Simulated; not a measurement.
# CH8AlBOSi at 3 levels of theory: results, times and hardware

CH8AlBOSi (SMILES B[CH]([AlH2])[SiH2]O) has 13 atoms, and is taken here as neutral and with spin multiplicity 1. A geometry optimisation at the B3LYP-D4/def2-SVP level (118 basis functions) finished in 2.4 min, on 2 threads of an Intel Xeon Platinum 8259CL (Cascade Lake). Every run below took under five minutes.

Neighbour distances at the start include: Si–O 1.66 Å, Si–C 1.87 Å, Al–C 2.00 Å, B–C 1.54 Å. Geometry optimisations, run with an electronic-structure code.

| Method | Basis | Energy (hartree) | Dipole (D) | Wall time | Hardware | Notes |
| --- | --- | --- | --- | --- | --- | --- |
| PBE-D4 | def2-SVP (118 functions) | −674.21102 | 4.02 | 38 s | 4 threads, Arm Neoverse V2 |  |
| B3LYP-D4 | def2-SVP (118 functions) | −674.75491 | 4.14 | 2.4 min | 2 threads, Intel Xeon Platinum 8259CL (Cascade Lake) |  |
| PBE0 | STO-3G (41 functions) | −666.48798 | 5.01 | 4.2 min | 1 thread, Intel Xeon Platinum 8259CL (Cascade Lake) | unrestricted |

No ratio to PBE-D4/def2-SVP is drawn for B3LYP-D4/def2-SVP or PBE0/STO-3G, since the runs differ in hardware and settings.

The B3LYP-D4/def2-SVP run was launched with `dft run input.yaml --threads 2 --pin off --max-ram 3072MiB --backend cpu --events-out ev --progress --plain --runs-dir out`.

Times are wall-clock times, each measured once on a shared host, where other jobs can slow it. The program was a development build of December 2026, and later builds may differ in speed. Unless noted, its times include a search for a lower state from other starts. The results hold for the settings shown, and need not be converged.
